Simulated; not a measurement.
What PBE and HSE06 cost for LaZr31O63

The system is a supercell of composition LaZr31O63 with a charge of +1 per cell. A run at the HSE06 level (95 atoms, 1×1×1 k mesh) needed 4.4 min, on 8 threads of an Intel Xeon at 2.5 GHz (Skylake/Cascade Lake).

Cell: 95 atoms, edges of 10.241, 10.241 and 10.568 Å, angles of 90°, 11.67 Å³ per atom. Single points with forces, run with an electronic-structure code. Settings: no spin polarisation. Hardware for each run: 8 threads of an Intel Xeon at 2.5 GHz (Skylake/Cascade Lake).

Method  Basis                         k mesh         Gap (eV)  Largest force (eV/Å)  Wall time
PBE     PAW (an earlier set), 420 eV  1×1×1 shifted  4.09      0.061                 33 s
r²SCAN  PAW (an earlier set), 500 eV  1×1×1          4.50      0.110                 31 s
HSE06   PAW (an earlier set), 420 eV  1×1×1          5.61      0.258                 4.4 min

No ratio to PBE is drawn for r²SCAN or HSE06, since the runs differ in settings.

The HSE06 run was launched with:
    dft run input.yaml --threads 8 --pin off --max-ram 19783MiB --backend cpu --events-out ev --progress --plain --runs-dir out

Each time is the wall time of a single run on a shared host, where other jobs can slow it. The times of the program are those of a development build of December 2026. Gaps lie between the cell's highest filled and lowest empty level on the k mesh. The results hold for the settings shown, and need not be converged.
